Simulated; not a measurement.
# The cost of calculations on CH4AlBSi

CH4AlBSi has 8 atoms, and is taken here as neutral and with spin multiplicity 1. A run at the CCSD(T)/def2-TZVPP level (202 basis functions) needed 21 s, on 2 threads of an Intel Xeon 6975P-C (Granite Rapids).

Neighbour distances include: Si–C 2.01 Å, B–Si 1.84 Å, Al–C 1.91 Å, B–C 1.37 Å. Single points, run with an electronic-structure code. Settings: def2-TZVPP (202 functions). Each run used 2 threads of an Intel Xeon 6975P-C (Granite Rapids).
- PBE-D4: 1.6 s; energy −596.81015 hartree
- r²SCAN-D4: 2.9 s; energy −597.09412 hartree
- B3LYP-D4: 1.6 s; energy −597.25232 hartree
- PBE0-D4: 1.9 s; energy −596.86794 hartree, HOMO–LUMO gap 4.61 eV
- ωB97M-V: 4.8 s; energy −597.11831 hartree
- CCSD(T) (12 frozen orbitals): 21 s; energy −596.14844 hartree, correlation energy −0.51159 hartree

At the same numerical settings on the same kind of machine, r²SCAN-D4 took about 1.8 times as long as PBE-D4, ωB97M-V about 3.1 times and CCSD(T) about 13 times.

The CCSD(T) run was launched with `dft run in.yaml --threads 2 --pin off --events-out ev --progress --plain --max-ram 4352MiB`.

Times are wall-clock times, each measured once on a shared host, where other jobs can slow it. The program was a development build of December 2026, and later builds may differ in speed. Unless noted, its times include a search for a lower state from other starts. Results belong to these settings; their convergence is not shown here.
